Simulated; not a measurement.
# TaAl3 at 2 levels of theory: results, times and hardware

The system is a crystal of composition TaAl3. A run at the r²SCAN level (8 atoms, 8×6×6 k mesh) finished in 49 s, on 1 thread of an Arm Neoverse V1.

Cell: 8 atoms, space group Pmmn, edges of 4.754, 5.349 and 5.062 Å, angles of 90°, 16.09 Å³ per atom. Single points with forces and stress, computed with an electronic-structure code. Settings: an 8×6×6 k mesh; no spin polarisation.
- PBE (plane waves to 420 eV with PAW; also bands on a path, DOS, Bader charges, populations and fields on a grid): 3.3 min on 1 thread of an Arm Neoverse V2; no gap, pressure 0.0 GPa, largest force 0.008 eV/Å
- r²SCAN (plane waves to 500 eV with PAW): 49 s on 1 thread of an Arm Neoverse V1; no gap, pressure −2.7 GPa, largest force 0.034 eV/Å

No cost ratio is given, since the runs differ in hardware and settings.

The r²SCAN run was launched with `dft run input.yaml --threads 1 --pin off --max-ram 2560MiB --backend cpu --events-out ev --progress --plain --runs-dir out`.

Each time is the wall time of a single run on a host shared with other jobs, which makes it rough. The program was a development build of December 2026, and later builds may differ in speed. The results hold for the settings shown, and need not be converged.
